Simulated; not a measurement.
# KAsH6: results and run times by method

The system is a crystal of composition KAsH6. A relaxation of cell and atoms at the r²SCAN+rVV10 level (8 atoms, 6×6×4 k mesh) finished in 3.1 min, on 4 threads of an Arm Neoverse V2.

Starting cell: 8 atoms, space group Cm, edges of 3.990, 3.990 and 8.174 Å, angles of 86.3°, 86.3° and 87.6°, 16.18 Å³ per atom. Relaxation of cell and atoms, run with an electronic-structure code. Further output: fields on a grid. Settings: plane waves to 500 eV with PAW; a 6×6×4 k mesh; no spin polarisation. r²SCAN+rVV10 took 3.1 min on 4 threads of an Arm Neoverse V2. Result: relaxed volume 15.64 Å³/atom, gap 2.25 eV.

Starting cell: 8 atoms, edges of 3.959, 3.913 and 8.144 Å, angles of 86.4°, 86.6° and 88.2°, 15.71 Å³ per atom. Relaxation of cell and atoms, computed with an electronic-structure code. Settings: plane waves to 420 eV with PAW; a 4×4×2 k mesh; no spin polarisation. PBEsol took 9.4 s on 4 threads of an Arm Neoverse V2. Result: relaxed volume 16.60 Å³/atom, gap 1.95 eV.

The r²SCAN+rVV10 run was launched with `dft run input.yaml --threads 4 --pin off --max-ram 4608MiB --backend cpu --events-out ev --progress --plain --runs-dir out`.

Each time is the wall time of a single run on a host shared with other jobs, which makes it rough. The program was a development build of December 2026, and later builds may differ in speed. Gaps are read on the k mesh, which can miss the band edges. The results hold for the settings shown, and need not be converged.
